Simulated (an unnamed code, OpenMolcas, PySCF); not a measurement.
# CH8BN at 16 levels of theory: results, times and hardware

CH8BN (SMILES [BH3-][NH2+]C) has 11 atoms, and is taken here as neutral and with spin multiplicity 1. A run at the CCSD(T)/cc-pVDZ level (82 basis functions) took 15 s in the unnamed code, on 1 thread of an Arm Neoverse V2.

Neighbour distances include: C–N 1.47 Å, B–N 1.63 Å, N–H 1.02 Å, C–H 1.09 Å. Single points, computed with the unnamed code. Settings: cc-pVDZ (82 functions). Hardware for each run: 1 thread of an Arm Neoverse V2.

| Method | Energy (hartree) | Correlation energy (hartree) | HOMO–LUMO gap (eV) | Wall time | Notes |
| --- | --- | --- | --- | --- | --- |
| PBE | −122.33128 | – | 6.10 | 5.1 s |  |
| SVWN5 | −121.34308 | – | 5.96 | 3.6 s |  |
| r²SCAN | −122.43705 | – | 7.12 | 9.6 s |  |
| HF | −121.65418 | – | 14.99 | 2.0 s |  |
| B3LYP | −122.52645 | – | 7.84 | 6.3 s |  |
| PBE0 | −122.36282 | – | 8.44 | 5.4 s |  |
| r²SCAN0 | −122.43063 | – | 9.10 | 9.6 s |  |
| PBE-QIDH | −122.31742 | – | – | 8.1 s | 3 frozen orbitals |
| MP2 | −122.09366 | −0.43948 | – | 2.3 s | 3 frozen orbitals |
| RPA@PBE | −122.39143 | −0.75876 | – | 11 s | 3 frozen orbitals |
| CCSD(T) | −122.15607 | −0.50188 | – | 15 s | 3 frozen orbitals |

With matching settings and hardware, PBE0 took about 1.1 times as long as PBE, PBE-QIDH about 1.6 times and MP2 about 0.45 times. A ratio under one can come from fewer iterations or a quieter host. No ratio to PBE is drawn for r²SCAN0, RPA@PBE or CCSD(T), because of different settings or possibly different loads on the hosts. MP2 gives 88 % of the correlation energy of CCSD(T).

Neighbour distances at the start include: C–N 1.48 Å, B–N 1.64 Å, N–H 1.03 Å, C–H 1.11 Å. Geometry optimisations, computed with the unnamed code.

| Method | Basis | Energy (hartree) | Dipole (D) | Wall time | Hardware | Notes |
| --- | --- | --- | --- | --- | --- | --- |
| PBE-D4 | def2-SVP (82 functions) | −122.24647 | 5.55 | 6.9 s | 4 threads, AMD EPYC (Zen 3) |  |
| r²SCAN-D4 | def2-TZVPP (205 functions) | −122.48629 | 5.34 | 43 s | 4 threads, AMD EPYC (Zen 3) |  |
| PBE0-D4 | def2-TZVPP (205 functions) | −122.41345 | 5.33 | 32 s | 4 threads, Intel Xeon at 2.5 GHz (Skylake/Cascade Lake) |  |
| B2PLYP | def2-TZVPP (205 functions) | −122.44770 | – | 3.5 min | 4 threads, AMD EPYC (Zen 3) | 3 frozen orbitals |

No ratio to PBE-D4/def2-SVP is drawn for r²SCAN-D4/def2-TZVPP, PBE0-D4/def2-TZVPP or B2PLYP/def2-TZVPP, since the runs differ in hardware or settings.

Neighbour distances include: C–N 1.47 Å, B–N 1.63 Å, N–H 1.02 Å, C–H 1.09 Å. Single points, run with OpenMolcas 26.06. Settings: cc-pVDZ (82 functions). Hardware for each run: 1 thread of an AMD EPYC 7R43 (Zen 3).

| Method | Energy (hartree) | Correlation energy (hartree) | HOMO–LUMO gap (eV) | Dipole (D) | Notes |
| --- | --- | --- | --- | --- | --- |
| PBE | −122.33128 | – | 6.09 | 5.41 | also forces |
| r²SCAN | −122.43705 | – | 7.12 | 5.48 | also forces |
| HF | −121.65418 | – | 14.99 | 5.62 | also forces |
| PBE0 | −122.36282 | – | 8.44 | 5.48 | also forces |
| B2PLYP | −122.36755 | – | – | – | 3 frozen orbitals |
| MP2 | −122.09366 | −0.43948 | – | – | 3 frozen orbitals |
| CCSD(T) | −122.15607 | −0.50188 | – | – | 3 frozen orbitals |

MP2 gives 88 % of the correlation energy of CCSD(T).

The geometry is the same as just above. Single points, computed with PySCF 2.14.0.

| Method | Basis | Energy (hartree) | Correlation energy (hartree) | HOMO–LUMO gap (eV) | Dipole (D) | Hardware | Notes |
| --- | --- | --- | --- | --- | --- | --- | --- |
| BP86 | 6-311+G** (114 functions) | −122.54975 | – | 5.55 | 5.37 | 1 thread, Intel Xeon at 2.5 GHz (Skylake/Cascade Lake) | also forces |
| HF | def2-SVP (82 functions) | −121.56022 | – | 14.93 | 5.71 | 1 thread, Intel Xeon at 2.5 GHz (Skylake/Cascade Lake) | also forces |
| PBE0 | def2-SVP (82 functions) | −122.27063 | – | 8.42 | 5.57 | 1 thread, Intel Xeon at 2.5 GHz (Skylake/Cascade Lake) | also forces |
| MP2 | def2-SVP (82 functions) | −121.99918 | −0.43896 | – | – | 1 thread, Intel Xeon at 2.5 GHz (Skylake/Cascade Lake) | 3 frozen orbitals; also forces |
| CCSD(T) | cc-pVDZ (82 functions) | −122.15607 | −0.50188 | – | – | 1 thread, Arm Neoverse V1 | 3 frozen orbitals |

The CCSD(T)/cc-pVDZ (unnamed code) run was launched with `dft run in.yaml --threads 1 --pin off --max-ram 3480MiB --events-out events.jsonl --progress --plain --runs-dir runs`.

Each time is the wall time of a single run on a host shared with other jobs, which makes it rough. The times of the unnamed code are those of a development build of December 2026. Unless noted, its times include a search for a lower state from other starts. The results hold for the settings shown, and need not be converged.
